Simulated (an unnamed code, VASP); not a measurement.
# Timings for In14GaP16: PBE, r²SCANh and more

The system is a supercell of composition In14GaP16 with a charge of −3 per cell. A run at the r²SCANh level (31 atoms, 1×1×1 k mesh) took 3.9 min in VASP, on one NVIDIA H100 GPU and 1 MPI rank on an AMD EPYC 7R13 (Zen 3).

Cell: 31 atoms, edges of 10.233 Å, angles of 109.5°, 26.61 Å³ per atom. Single points with forces, stress and fields on a grid, run with VASP 6.6.1. Settings: a 1×1×1 k mesh; no spin polarisation.
- PBE (plane waves to 400 eV with PAW (Ga_d, In_d, P)): 2.7 min with 1 MPI rank on an Intel Xeon Platinum 8481C (Sapphire Rapids); largest force 0.025 eV/Å
- r²SCANh (plane waves to 440 eV with PAW (Ga_d, In_d, P); PRECFOCK = Fast): 3.9 min on one NVIDIA H100 GPU and 1 MPI rank on an AMD EPYC 7R13 (Zen 3); largest force 0.294 eV/Å

No cost ratio is given, since the runs differ in hardware and settings. The time of r²SCANh includes a first step with PBE, which took 39 s. A busy host probably lengthened the run of r²SCANh.

Cell: 31 atoms, edges of 10.233 Å, angles of 109.5°, 26.61 Å³ per atom. Its atoms' positions may differ from those above. Single points with forces, computed with the unnamed code. Settings: no spin polarisation. Each run used 8 threads of an Intel Xeon Platinum 8375C (Ice Lake).
- PBE (plane waves to 420 eV with PAW (an earlier set); 2×2×2 shifted mesh): gap 0.35 eV, largest force 0.101 eV/Å
- r²SCAN (plane waves to 500 eV with PAW (an earlier set); 1×1×1 shifted mesh): gap 0.50 eV, largest force 0.215 eV/Å

Each step of the r²SCANh run was launched with `mpirun -np 1 vasp_gam > vasp.out`.

Each time is the wall time of a single run on a host shared with other jobs, which makes it rough. Other jobs may have used the GPU too. The unnamed code was a development build of December 2026. Gaps lie between the cell's highest filled and lowest empty level on the k mesh. The 1×1×1 mesh is coarse, and a denser one would cost more. Results belong to these settings; their convergence is not shown here.
